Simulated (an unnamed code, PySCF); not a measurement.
# Timings for C7H8: HCTH407, CCSD(T) and more

C7H8 (SMILES C=C1C=CC=C1C) has 15 atoms, and is taken here as neutral and with spin multiplicity 1. A run at the CCSD(T)/def2-SVP level (138 basis functions) finished in 25 s in the unnamed code, on 4 threads of an Arm Neoverse V1.

Neighbour distances: C–C 1.33 to 1.49 Å, C–H 1.07 to 1.09 Å. NMR calculations with field gradients, computed with PySCF 2.14.0 (with in-house routines). Settings: density fitting. Each one ran with 1 thread of an Arm Neoverse V1.

| Method | Basis | Mean C shielding (ppm) | Mean H shielding (ppm) | HOMO–LUMO gap (eV) | Notes |
| --- | --- | --- | --- | --- | --- |
| HCTH407 | pcSseg-0 (79 functions) | 69.4 | 28.67 | 2.50 | also a triplet excitation |
| BHandHLYP | pcSseg-1 (159 functions) | 63.9 | 27.10 | 6.18 | continuum solvent, cyclohexane |
| PBE0 | pcSseg-1 (159 functions) | 65.4 | 26.98 | 4.26 | also a triplet excitation |

No ratio to HCTH407/pcSseg-0 is drawn for BHandHLYP/pcSseg-1 or PBE0/pcSseg-1, since the runs differ in settings.

Another geometry was used too. Neighbour distances: C–C 1.36 to 1.49 Å, C–H 1.10 to 1.11 Å. Single points, run with the unnamed code. Each one ran with 4 threads of an Arm Neoverse V1.

| Method | Basis | Energy (hartree) | Correlation energy (hartree) | Wall time | Notes |
| --- | --- | --- | --- | --- | --- |
| MP2 | def2-TZVPP (329 functions) | −270.90108 | −1.12518 | 11 s | 7 frozen orbitals |
| CCSD(T) | def2-SVP (138 functions) | −270.51337 | −1.02912 | 25 s | 7 frozen orbitals |

No ratio is drawn from the two times, since the runs differ in settings.

Neighbour distances: C–C 1.33 to 1.49 Å, C–H 1.07 to 1.09 Å. Single point, computed with the unnamed code. Settings: def2-SVP (138 functions); no search from other starts. r²SCAN-D4 took 1.9 s on 4 threads of an Arm Neoverse V1. Result: energy −271.14438 hartree.

The CCSD(T)/def2-SVP run was launched with `dft run input.yaml --threads 4 --pin off --max-ram 8700MiB --events-out events.jsonl --progress --plain --runs-dir runs`.

Each time is the wall time of a single run on a shared host, where other jobs can slow it. The times of the unnamed code are those of a development build of December 2026. Unless noted, its times include a search for a lower state from other starts. Results belong to these settings; their convergence is not shown here.
